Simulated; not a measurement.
# What PBE and r²SCAN cost for LuCo2

The system is a crystal of composition LuCo2. A relaxation of cell and atoms at the r²SCAN level (6 atoms, 10×10×10 k mesh) finished in 9.7 min, on 1 thread of an Arm Neoverse V1. Every run below took under ten minutes.

Starting cell: 6 atoms, space group Fd-3m, edges of 4.984 Å, angles of 60°, 14.59 Å³ per atom. Relaxations of cell and atoms, run with an electronic-structure code. Further output: populations. Settings: a 10×10×10 k mesh; spin-polarised.
- PBE (plane waves to 420 eV with PAW): 8.3 min on 1 thread of an Arm Neoverse N1; relaxed volume 14.74 Å³/atom, no gap, net moment 3.87 μB
- r²SCAN (plane waves to 500 eV with PAW): 9.7 min on 1 thread of an Arm Neoverse V1; relaxed volume 14.61 Å³/atom, no gap, net moment 4.39 μB

No cost ratio is given, since the runs differ in hardware and settings.

The r²SCAN run was launched with `dft run input.yaml --threads 1 --pin off --max-ram 2560MiB --backend cpu --events-out ev --progress --plain --runs-dir out`.

Times are wall-clock times, each measured once on a shared host, where other jobs can slow it. The times of the program are those of a development build of December 2026. With spin, its times can include a search for a lower state. Some runs may not have reached the lowest state. The results hold for the settings shown, and need not be converged.
